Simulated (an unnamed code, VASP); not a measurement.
# What PBE and PBE0 cost for Cm

The system is a crystal of composition Cm. A run at the PBE0 level (4 atoms, 5×5×2 k mesh) needed 3.0 h in VASP, with 4 MPI ranks on an AMD EPYC 9R14 (Zen 4).

Cell: 4 atoms, space group P6_3/mmc, edges of 3.525, 3.525 and 11.151 Å, angles of 90°, 90° and 120°, 30.00 Å³ per atom. Single points with forces, stress and populations, computed with VASP 6.6.1. Settings: a 5×5×2 k mesh; spin-polarised.

| Method | Basis | Gap (eV) | Pressure (GPa) | Net moment (μB) | Wall time | Hardware |
| --- | --- | --- | --- | --- | --- | --- |
| PBE | PAW (Cm), 500 eV | none | 0.3 | 0.03 | 5.8 min | 1 MPI rank, Intel Xeon |
| PBE0 | PAW (Cm), 400 eV | none | 3.6 | 0.03 | 3.0 h | 4 MPI ranks, AMD EPYC 9R14 (Zen 4) |

No cost ratio is given, since the runs differ in hardware and settings. The time of PBE0 includes a first step with PBE, which took 79 s.

Another cell: 4 atoms, space group P6_3/mmc, edges of 3.619, 3.619 and 11.701 Å, angles of 90°, 90° and 120°, 33.18 Å³ per atom. Single point with forces and stress, computed with the unnamed code. Settings: plane waves to 500 eV with PAW; a 14×14×4 k mesh; no spin polarisation. r²SCAN result: no gap, pressure −4.8 GPa.

Each step of the PBE0 run was launched with `mpirun -np 4 vasp_std > vasp.out`.

Times are wall-clock times, each measured once on a host shared with other jobs, which makes it rough. Some runs may not have reached the lowest state. Results belong to these settings; their convergence is not shown here.
